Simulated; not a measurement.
# What r²SCAN and CCSD(T) cost for CH3BrSiZn

CH3BrSiZn has 7 atoms, and is taken here as neutral and with spin multiplicity 1. A run at the CCSD(T)/def2-SVP level (110 basis functions) finished in 20 s, on 2 threads of an Arm Neoverse V2. Every run below took under a minute.

Neighbour distances include: Zn–Br 2.94 Å, Si–Br 2.36 Å, Zn–Si 2.91 Å, Zn–C 2.01 Å. Single points, run with an electronic-structure code. Each run used 2 threads of an Arm Neoverse V2.
- MP2 (def2-TZVPP, 227 functions; 20 frozen orbitals): 9.6 s; energy −4680.18145 hartree, correlation energy −1.39725 hartree
- CCSD(T) (def2-SVP, 110 functions; 20 frozen orbitals): 20 s; energy −4678.93993 hartree, correlation energy −0.86043 hartree

No ratio is drawn from the two times, since the runs differ in settings.

Another geometry was used too. Neighbour distances include: Zn–Br 2.56 Å, Si–Br 2.70 Å, Zn–Si 2.61 Å, Zn–C 2.12 Å. Single point, computed with an electronic-structure code. Settings: def2-SVP (110 functions); no search from other starts. r²SCAN-D4 took 2.8 s on 2 threads of an Arm Neoverse V2. Result: energy −4682.17638 hartree.

The CCSD(T)/def2-SVP run was launched with `dft run input.yaml --threads 2 --pin off --max-ram 4350MiB --events-out events.jsonl --progress --plain --runs-dir runs`.

Each time is the wall time of a single run on a host shared with other jobs, which makes it rough. The program was a development build of December 2026, and later builds may differ in speed. Unless noted, its times include a search for a lower state from other starts. Results belong to these settings; their convergence is not shown here.
